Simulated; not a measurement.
# C2H6GaNSi: results and run times by method

C2H6GaNSi (SMILES N=C=[CH][GaH][SiH3]) has 11 atoms, and is taken here as neutral and with spin multiplicity 1. A run at the CCSD(T)/def2-TZVPP level (267 basis functions) finished in 64 s, on 4 threads of an AMD EPYC 9R45 (Zen 5). Every run below took under five minutes.

Neighbour distances include: Ga–Si 2.41 Å, Ga–C 1.94 Å, C–N 1.21 Å, C–C 1.31 Å. Single points, run with an electronic-structure code. Each one ran with 4 threads of an AMD EPYC 9R45 (Zen 5).

| Method | Basis | Energy (hartree) | Correlation energy (hartree) | HOMO–LUMO gap (eV) | Dipole (D) | Wall time | Notes |
| --- | --- | --- | --- | --- | --- | --- | --- |
| LDA | def2-TZVPP (267 functions) | −2343.55237 | – | 3.46 | – | 0.60 s |  |
| revPBE-D4 | def2-TZVPP (267 functions) | −2348.72421 | – | 3.56 | – | 0.90 s |  |
| B97M-V | def2-TZVPP (267 functions) | −2348.48762 | – | 3.82 | – | 2.9 s |  |
| r²SCAN-D4 | def2-TZVPP (267 functions) | −2348.82115 | – | 3.91 | 1.51 | 1.8 s | also forces |
| HSE06-D4 | def2-TZVPP (267 functions) | −2348.38729 | – | 4.60 | – | 1.6 s |  |
| PBE0-D4 | def2-TZVPP (267 functions) | −2348.40232 | – | 5.36 | – | 1.4 s |  |
| r²SCAN0-D4 | def2-TZVPP (267 functions) | −2348.76988 | – | 5.61 | – | 2.0 s |  |
| PBE-QIDH | def2-TZVPP (267 functions) | −2347.94485 | – | – | – | 2.5 s | 17 frozen orbitals |
| MP2 | def2-QZVPP (510 functions) | −2347.08124 | −1.15398 | – | – | 9.5 s | 17 frozen orbitals |
| RPA@PBE | def2-TZVPP (267 functions) | −2347.22004 | −1.42729 | – | – | 2.1 s | 17 frozen orbitals |
| CCSD(T) | def2-TZVPP (267 functions) | −2346.81264 | −0.94006 | – | – | 64 s | 17 frozen orbitals |

At the same numerical settings on the same kind of machine, PBE-QIDH/def2-TZVPP took about 0.86 times as long as B97M-V/def2-TZVPP, RPA@PBE/def2-TZVPP about 0.72 times and CCSD(T)/def2-TZVPP about 22 times. A ratio under one can come from fewer iterations or a quieter host. No ratio to B97M-V/def2-TZVPP is drawn for MP2/def2-QZVPP, since the runs differ in settings.

The CCSD(T)/def2-TZVPP run was launched with `dft run in.yaml --threads 4 --pin off --events-out ev --progress --plain --max-ram 10444MiB`.

Times are wall-clock times, each measured once on a host shared with other jobs, which makes it rough. The times of the program are those of a development build of December 2026. Unless noted, its times include a search for a lower state from other starts. Results belong to these settings; their convergence is not shown here.
